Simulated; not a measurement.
# The cost of calculations on C4H5FO3

C4H5FO3 (SMILES CC1(F)COC(=O)O1) has 13 atoms, and is taken here as neutral and with spin multiplicity 1. A run at the CCSD(T)/def2-SVP level (137 basis functions) took 62 s, on 2 threads of an Arm Neoverse V1.

Neighbour distances: C–F 1.38 Å, C–O 1.18 to 1.42 Å, C–C 1.51 to 1.54 Å, C–H 1.10 Å. Single points, run with an electronic-structure code. Each run used 2 threads of an Arm Neoverse V1.
- PBE0 (def2-SVPD, 212 functions; also forces): 9.9 s; energy −480.13997 hartree, HOMO–LUMO gap 9.30 eV, dipole 5.32 D
- MP2 (def2-TZVPP, 318 functions; 8 frozen orbitals): 14 s; energy −480.21939 hartree, correlation energy −1.58139 hartree
- CCSD(T) (def2-SVP, 137 functions; 8 frozen orbitals): 62 s; energy −479.39529 hartree, correlation energy −1.33057 hartree

No ratio to PBE0/def2-SVPD is drawn for MP2/def2-TZVPP or CCSD(T)/def2-SVP, since the runs differ in settings.

Another geometry was used too. Neighbour distances: C–F 1.38 Å, C–O 1.18 to 1.41 Å, C–C 1.52 to 1.55 Å, C–H 1.09 Å. Single point, computed with an electronic-structure code. Settings: def2-SVP (137 functions); no search from other starts. r²SCAN-D4 took 3.3 s on 2 threads of an Arm Neoverse V1. Result: energy −480.37256 hartree, HOMO–LUMO gap 7.50 eV.

The CCSD(T)/def2-SVP run was launched with `dft run input.yaml --threads 2 --pin off --max-ram 5220MiB --events-out events.jsonl --progress --plain --runs-dir runs`.

Each time is the wall time of a single run on a host shared with other jobs, which makes it rough. The times of the program are those of a development build of December 2026. Unless noted, its times include a search for a lower state from other starts. The results hold for the settings shown, and need not be converged.
